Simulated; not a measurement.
What PBE and r²SCAN cost for Cs3P3Te

The system is a crystal of composition Cs3P3Te. A run at the r²SCAN level (7 atoms, 6×6×4 k mesh) finished in 72 s, on 1 thread of an Arm Neoverse V1. Every run below took under five minutes.

Cell: 7 atoms, space group P3m1, edges of 7.039, 7.039 and 7.342 Å, angles of 90°, 90° and 120°, 45.00 Å³ per atom. Single points with forces and stress, run with an electronic-structure code. Settings: a 6×6×4 k mesh; no spin polarisation. Each run used 1 thread of an Arm Neoverse V1.

Method  Basis        Gap (eV)  Pressure (GPa)  Largest force (eV/Å)  Wall time
PBE     PAW, 420 eV  none      0.0             0.014                 28 s
r²SCAN  PAW, 500 eV  none      −0.5            0.341                 72 s

No cost ratio is given, since the runs differ in settings.

The r²SCAN run was launched with:
    dft run input.yaml --threads 1 --pin off --max-ram 2560MiB --backend cpu --events-out ev --progress --plain --runs-dir out

Times are wall-clock times, each measured once on a shared host, where other jobs can slow it. The times of the program are those of a development build of December 2026. Results belong to these settings; their convergence is not shown here.
